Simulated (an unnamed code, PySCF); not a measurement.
# How long does PBE0 take for C5H8NO2?

C5H8NO2 (SMILES COC[n+]1ccoc1) has 16 atoms, and is taken here with a charge of +1 and with spin multiplicity 1. An NMR calculation at the PBE0/pcSseg-1 level (176 basis functions) took 60 s in PySCF, on 1 thread of an Intel Xeon at 2.5 GHz.

Neighbour distances: C–O 1.30 to 1.43 Å, C–N 1.32 to 1.48 Å, C–C 1.36 Å, C–H 1.07 to 1.10 Å. Single points, computed with the unnamed code. Hardware for each run: 4 threads of an Arm Neoverse V1.

| Method | Basis | Energy (hartree) | Notes |
| --- | --- | --- | --- |
| r²SCAN-D4 | def2-SVP (152 functions) | −399.74110 | no search from other starts |
| HF | STO-3G (48 functions) | −392.92839 |  |

Another geometry was used too. Neighbour distances: C–O 1.34 to 1.42 Å, C–N 1.31 to 1.45 Å, C–C 1.32 Å, C–H 1.04 to 1.13 Å. The geometry need not be a minimum. NMR calculation, run with PySCF 2.14.0 (with in-house routines). Settings: pcSseg-1 (176 functions); density fitting. PBE0 took 60 s on 1 thread of an Intel Xeon at 2.5 GHz. Result: mean C shielding 69.1 ppm, mean H shielding 25.34 ppm, HOMO–LUMO gap 6.40 eV.

The r²SCAN-D4/def2-SVP run was launched with `dft run input.yaml --threads 4 --pin off --max-ram 7830MiB --events-out events.jsonl --progress --plain --runs-dir runs`.

Each time is the wall time of a single run on a shared host, where other jobs can slow it. The unnamed code was a development build of December 2026. The results hold for the settings shown, and need not be converged.
